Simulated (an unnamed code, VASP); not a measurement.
# The cost of calculations on TiAl

The system is a periodic cell of composition TiAl. A relaxation of cell and atoms at the r²SCAN level (16 atoms, 3×3×2 shifted k mesh) needed 88 s in the unnamed code, on 4 threads of an Intel Xeon Platinum 8259CL (Cascade Lake).

Starting cell: 16 atoms, space group P1, edges of 5.806, 5.806 and 9.290 Å, angles of 90°, 90° and 120°, 16.95 Å³ per atom. Relaxation of cell and atoms, computed with the unnamed code. Settings: plane waves to 500 eV with PAW; a 3×3×2 shifted k mesh; no spin polarisation; symmetry off. r²SCAN took 88 s on 4 threads of an Intel Xeon Platinum 8259CL (Cascade Lake). Result: relaxed volume 16.40 Å³/atom, no gap.

Starting cell: 20 atoms, space group P1, edges of 6.845, 6.845 and 7.681 Å, angles of 76.1°, 76.1° and 85.5°, 16.95 Å³ per atom. Relaxation of cell and atoms, computed with VASP 6.6.1. Settings: plane waves to 600 eV with PAW (Al, Ti_sv); a 2×2×2 shifted k mesh; no spin polarisation; symmetry off. PBE result: relaxed volume 16.51 Å³/atom.

The r²SCAN run was launched with `dft run input.yaml --threads 4 --pin off --max-ram 9216MiB --backend cpu --events-out ev --progress --plain --runs-dir out`.

Each time is the wall time of a single run on a shared host, where other jobs can slow it. The times of the unnamed code are those of a development build of December 2026. Results belong to these settings; their convergence is not shown here.
